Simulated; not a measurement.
# SnGe23O47 at 2 levels of theory: results, times and hardware

The system is a supercell of composition SnGe23O47 with a charge of +1 per cell. A run at the r²SCAN level (71 atoms, 1×1×1 shifted k mesh) needed 12 s, on one NVIDIA GB300 GPU and 8 threads of an Arm Neoverse V2. Every run below took under a minute.

Cell: 71 atoms, edges of 9.982, 9.982 and 11.379 Å, angles of 90°, 90° and 120°, 13.83 Å³ per atom. Single point with forces, populations and analysis of states, run with an electronic-structure code. Settings: plane waves to 500 eV with PAW; a 1×1×1 shifted k mesh; spin-polarised; symmetry off. r²SCAN took 12 s on one NVIDIA GB300 GPU and 8 threads of an Arm Neoverse V2. Result: gap 0.87 eV, largest force 0.334 eV/Å, net moment 1.00 μB.

Starting cell: 71 atoms, edges of 9.982, 9.982 and 11.379 Å, angles of 90°, 90° and 120°, 13.83 Å³ per atom. Its atoms' positions may differ from those above. Relaxation of the atoms, run with an electronic-structure code. Further output: populations. Settings: plane waves to 420 eV with PAW; a 1×1×1 shifted k mesh; spin-polarised; symmetry off. PBEsol took 24 s on one NVIDIA GB300 GPU and 8 threads of an Arm Neoverse V2. Result: gap 0.46 eV, net moment 1.00 μB.

The r²SCAN run was launched with `dft run in.yaml --threads 8 --pin off --max-ram 118750MiB --runs-dir r --events-out ev --progress --plain --backend cuda --devices 0,`.

Each time is the wall time of a single run on a host shared with other jobs, which makes it rough. Other jobs may have used the GPU too. The program was a development build of December 2026, and later builds may differ in speed. With spin, its times can include a search for a lower state. Gaps lie between the cell's highest filled and lowest empty level on the k mesh. The 1×1×1 mesh is coarse, and a denser one would cost more. The results hold for the settings shown, and need not be converged.
